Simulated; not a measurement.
# C2H4FZn at 2 levels of theory: results, times and hardware

C2H4FZn (SMILES C[CH](F)[Zn]) has 8 atoms, and is taken here as neutral and with spin multiplicity 2. A run at the r²SCAN-D4/def2-SVP level (93 basis functions) took 2.6 s, on 2 threads of an Arm Neoverse V2. Every run below took under ten seconds.

Neighbour distances: Zn–C 2.23 Å, C–F 1.41 Å, C–C 1.50 Å, C–H 1.09 Å. Single points, run with an electronic-structure code. Settings: unrestricted. Hardware for each run: 2 threads of an Arm Neoverse V2.
- r²SCAN-D4 (def2-SVP, 93 functions; no search from other starts): 2.6 s; energy −1957.28805 hartree
- HF (STO-3G, 37 functions): 2.2 s; energy −1932.59262 hartree

No ratio is drawn from the two times, since the runs differ in settings. ⟨S²⟩ of the unrestricted determinant reaches 1.76, against 0.75 for a pure spin state.

The r²SCAN-D4/def2-SVP run was launched with `dft run input.yaml --threads 2 --pin off --max-ram 4350MiB --events-out events.jsonl --progress --plain --runs-dir runs`.

Times are wall-clock times, each measured once on a host shared with other jobs, which makes it rough. The times of the program are those of a development build of December 2026. Unless noted, its times include a search for a lower state from other starts. The results hold for the settings shown, and need not be converged.
